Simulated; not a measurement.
# What HF and r²SCAN cost for SiH2SO

SiH2SO has 5 atoms, and is taken here as neutral and with spin multiplicity 1. A run at the r²SCAN-D4/def2-SVP level (60 basis functions) needed 1.3 s, on 1 thread of an Arm Neoverse V1.

Neighbour distances: Si–S 1.97 Å, Si–O 1.50 Å. No bond of normal length joins SiSO, H and H, which come within 0.78 Å. Single points, computed with an electronic-structure code. Each one ran with 1 thread of an Arm Neoverse V1.

| Method | Basis | Energy (hartree) | Wall time | Notes |
| --- | --- | --- | --- | --- |
| r²SCAN-D4 | def2-SVP (60 functions) | −763.73048 | 1.3 s | no search from other starts |
| HF | STO-3G (25 functions) | −753.63973 | 0.12 s |  |

No cost ratio is given, since the runs differ in settings.

The r²SCAN-D4/def2-SVP run was launched with `dft run input.yaml --threads 1 --pin off --max-ram 2610MiB --events-out events.jsonl --progress --plain --runs-dir runs`.

Times are wall-clock times, each measured once on a host shared with other jobs, which makes it rough. The program was a development build of December 2026, and later builds may differ in speed. Unless noted, its times include a search for a lower state from other starts. Results belong to these settings; their convergence is not shown here.
